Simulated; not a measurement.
# MgSiNH4 at 6 levels of theory: results, times and hardware

MgSiNH4 has 7 atoms, and is taken here with a charge of −1 and with spin multiplicity 1. A run at the CCSD(T)/def2-TZVPPD level (188 basis functions) took 17 s, on 2 threads of an AMD EPYC 9R45 (Zen 5).

Neighbour distances include: Si–N 1.68 Å, Mg–N 2.04 Å, Si–H 1.57 Å, Mg–H 1.78 to 1.79 Å. Single points, run with an electronic-structure code. Settings: def2-TZVPPD (188 functions). Each run used 2 threads of an AMD EPYC 9R45 (Zen 5).

| Method | Energy (hartree) | Correlation energy (hartree) | HOMO–LUMO gap (eV) | Wall time | Notes |
| --- | --- | --- | --- | --- | --- |
| PBE-D4 | −546.44270 | – | – | 0.80 s |  |
| r²SCAN-D4 | −546.69681 | – | – | 1.6 s |  |
| B3LYP-D4 | −546.84874 | – | – | 1.1 s |  |
| PBE0-D4 | −546.48874 | – | 4.44 | 1.0 s |  |
| ωB97M-V | −546.72578 | – | – | 3.0 s |  |
| CCSD(T) | −545.97458 | −0.61942 | – | 17 s | 7 frozen orbitals |

At the same numerical settings on the same kind of machine, ωB97M-V took about 1.9 times as long as r²SCAN-D4, and CCSD(T) about 11 times.

The CCSD(T) run was launched with `dft run in.yaml --threads 2 --pin off --events-out ev --progress --plain --max-ram 4352MiB`.

Times are wall-clock times, each measured once on a host shared with other jobs, which makes it rough. The program was a development build of December 2026, and later builds may differ in speed. Unless noted, its times include a search for a lower state from other starts. The results hold for the settings shown, and need not be converged.
